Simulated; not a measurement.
# GeNH3OClF at 2 levels of theory: results, times and hardware

GeNH3OClF has 8 atoms, and is taken here with a charge of +1 and with spin multiplicity 2. A run at the PBE0/def2-TZVPD level (244 basis functions) needed 2.6 min, on 1 thread of an AMD EPYC (Zen 3). Every run below took under five minutes.

Neighbour distances include: Ge–Cl 2.16 Å, Ge–F 1.74 Å, Ge–O 1.77 Å, Ge–N 1.83 Å. Single point, run with an electronic-structure code. Settings: def2-TZVPD (244 functions); unrestricted. PBE0 took 2.6 min on 1 thread of an AMD EPYC (Zen 3). Result: energy −2768.03661 hartree.

Another geometry was used too. Neighbour distances include: Ge–Cl 2.14 Å, Ge–F 1.72 Å, Ge–O 1.74 Å, Ge–N 1.79 Å. Single point, run with an electronic-structure code. Settings: aug-cc-pVDZ (159 functions); unrestricted. ωB97 took 12 s on 4 threads of an Arm Neoverse V1. Result: energy −2768.68021 hartree.

The PBE0/def2-TZVPD run was launched with `dft run input.yaml --threads 1 --pin off --max-ram 2610MiB --events-out events.jsonl --progress --plain --runs-dir runs`.

Times are wall-clock times, each measured once on a host shared with other jobs, which makes it rough. The times of the program are those of a development build of December 2026. Unless noted, its times include a search for a lower state from other starts. Results belong to these settings; their convergence is not shown here.
